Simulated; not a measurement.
# CH5AlBF: results and run times by method

CH5AlBF has 9 atoms, and is taken here as neutral and with spin multiplicity 1. A run at the CCSD(T)/def2-TZVPP level (205 basis functions) took 45 s, on 2 threads of an AMD EPYC 7B13 (Zen 3). Every run below took under a minute.

Neighbour distances include: Al–F 2.14 Å, Al–B 2.13 Å, C–F 1.48 Å, B–C 1.55 Å. Single points, computed with an electronic-structure code. Hardware for each run: 2 threads of an AMD EPYC 7B13 (Zen 3).

| Method | Basis | Energy (hartree) | Correlation energy (hartree) | HOMO–LUMO gap (eV) | Dipole (D) | Wall time | Notes |
| --- | --- | --- | --- | --- | --- | --- | --- |
| LDA | def2-TZVPP (205 functions) | −405.87327 | – | 2.65 | – | 1.2 s |  |
| BLYP-D4 | def2-TZVPP (205 functions) | −408.21915 | – | 2.87 | – | 2.1 s |  |
| B97M-V | def2-TZVPP (205 functions) | −408.17344 | – | 3.26 | – | 7.5 s |  |
| r²SCAN-D4 | def2-TZVPP (205 functions) | −408.13726 | – | 3.34 | 2.94 | 4.1 s | also forces |
| CAM-B3LYP-D4 | def2-TZVPP (205 functions) | −408.19674 | – | 7.42 | – | 2.8 s |  |
| HSE06-D4 | def2-TZVPP (205 functions) | −407.93848 | – | 4.13 | – | 2.7 s |  |
| PBE0-D4 | def2-TZVPP (205 functions) | −407.95373 | – | 4.92 | – | 2.5 s |  |
| B2PLYP | def2-TZVPP (205 functions) | −408.01187 | – | – | – | 4.5 s | 8 frozen orbitals |
| MP2 | def2-QZVPP (391 functions) | −407.50057 | −0.64732 | – | – | 16 s | 8 frozen orbitals |
| RPA@PBE | def2-TZVPP (205 functions) | −407.82112 | −1.03412 | – | – | 4.0 s | 8 frozen orbitals |
| CCSD(T) | def2-TZVPP (205 functions) | −407.50191 | −0.66332 | – | – | 45 s | 8 frozen orbitals |

At the same numerical settings on the same kind of machine, B2PLYP/def2-TZVPP took about 3.8 times as long as LDA/def2-TZVPP, RPA@PBE/def2-TZVPP about 3.3 times and CCSD(T)/def2-TZVPP about 38 times. No ratio to LDA/def2-TZVPP is drawn for r²SCAN-D4/def2-TZVPP or MP2/def2-QZVPP, since the runs differ in settings.

The CCSD(T)/def2-TZVPP run was launched with `dft run in.yaml --threads 2 --pin off --events-out ev --progress --plain --max-ram 4352MiB`.

Times are wall-clock times, each measured once on a shared host, where other jobs can slow it. The program was a development build of December 2026, and later builds may differ in speed. Unless noted, its times include a search for a lower state from other starts. Results belong to these settings; their convergence is not shown here.
